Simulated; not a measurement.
# Timings for C5H4FN3: HF and r²SCAN

C5H4FN3 (SMILES Cn1ncc(C#N)c1F) has 13 atoms, and is taken here as neutral and with spin multiplicity 1. A run at the r²SCAN-D4/def2-SVP level (146 basis functions) finished in 2.0 s, on 4 threads of an Arm Neoverse V1.

Neighbour distances include: C–F 1.33 Å, N–N 1.33 Å, C–N 1.15 to 1.44 Å, C–C 1.39 to 1.42 Å. Single points, computed with an electronic-structure code. Hardware for each run: 4 threads of an Arm Neoverse V1.

| Method | Basis | Energy (hartree) | Wall time | Notes |
| --- | --- | --- | --- | --- |
| r²SCAN-D4 | def2-SVP (146 functions) | −456.40762 | 2.0 s | no search from other starts |
| HF | STO-3G (49 functions) | −448.56391 | 0.22 s |  |

No ratio is drawn from the two times, since the runs differ in settings.

The r²SCAN-D4/def2-SVP run was launched with `dft run input.yaml --threads 4 --pin off --max-ram 7830MiB --events-out events.jsonl --progress --plain --runs-dir runs`.

Each time is the wall time of a single run on a shared host, where other jobs can slow it. The program was a development build of December 2026, and later builds may differ in speed. Unless noted, its times include a search for a lower state from other starts. Results belong to these settings; their convergence is not shown here.
